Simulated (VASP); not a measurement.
Y2As2O7 at 2 levels of theory: results, times and hardware

The system is a supercell of composition Y2As2O7. A run at the r²SCAN level (11 atoms, 4×4×4 shifted k mesh) finished in 23 min in VASP, with 1 MPI rank on an AMD EPYC (Zen 4).

Cell: 11 atoms, edges of 5.829 Å, angles of 107°, 107° and 114.5°, 13.78 Å³ per atom. Single point with forces and stress, run with VASP 6.6.1. Settings: plane waves to 520 eV with PAW (As, O, Y_sv); a 3×3×3 k mesh; no spin polarisation. PBE took 4.4 min with 1 MPI rank on an Intel Xeon Platinum 8259CL (Cascade Lake). Result: gap 1.20 eV, pressure 5.4 GPa, largest force 0.318 eV/Å.

Another structure of this composition: 11 atoms, edges of 5.869, 5.857 and 5.863 Å, angles of 107.1°, 107.5° and 114.8°, 13.88 Å³ per atom. Single point with forces and stress, computed with VASP 6.6.1. Settings: plane waves to 580 eV with PAW (As, O, Y_sv); a 4×4×4 shifted k mesh; no spin polarisation. r²SCAN took 23 min with 1 MPI rank on an AMD EPYC (Zen 4). Result: gap 2.34 eV, pressure 2.3 GPa, largest force 3.685 eV/Å.

The forces show that the atoms are well away from equilibrium. The time of r²SCAN includes a first step with PBE, which took 6.2 min.

Each step of the r²SCAN run was launched with:
    mpirun -np 1 vasp_std > vasp.out

Times are wall-clock times, each measured once on a shared host, where other jobs can slow it. Gaps lie between the cell's highest filled and lowest empty level on the k mesh. Results belong to these settings; their convergence is not shown here.
